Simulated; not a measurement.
What r²SCAN and CCSD(T) cost for C5H5BOS

C5H5BOS (SMILES Bc1ccc(C=O)s1) has 13 atoms, and is taken here as neutral and with spin multiplicity 1. A run at the CCSD(T)/def2-SVP level (141 basis functions) needed 1.7 min, on 2 threads of an AMD EPYC (Zen 3).

Neighbour distances include: C–S 1.73 to 1.75 Å, C–O 1.22 Å, C–C 1.40 to 1.47 Å, B–C 1.53 Å. Single points, computed with an electronic-structure code. Each run used 2 threads of an AMD EPYC (Zen 3).

Method   Basis                       Energy (hartree)  Correlation energy (hartree)  Wall time  Notes
MP2      def2-TZVPP (329 functions)  −690.70268        −1.28813                      45 s       12 frozen orbitals
CCSD(T)  def2-SVP (141 functions)    −690.08099        −1.13579                      1.7 min    12 frozen orbitals

No ratio is drawn from the two times, since the runs differ in settings.

Another geometry was used too. Neighbour distances include: C–S 1.73 to 1.74 Å, C–O 1.21 Å, C–C 1.38 to 1.45 Å, B–C 1.53 Å. Single point, computed with an electronic-structure code. Settings: def2-SVP (141 functions); no search from other starts. r²SCAN-D4 took 6.6 s on 2 threads of an AMD EPYC (Zen 3). Result: energy −691.24288 hartree, HOMO–LUMO gap 2.83 eV.

The CCSD(T)/def2-SVP run was launched with:
    dft run input.yaml --threads 2 --pin off --max-ram 5220MiB --events-out events.jsonl --progress --plain --runs-dir runs

Each time is the wall time of a single run on a shared host, where other jobs can slow it. The times of the program are those of a development build of December 2026. Unless noted, its times include a search for a lower state from other starts. Results belong to these settings; their convergence is not shown here.
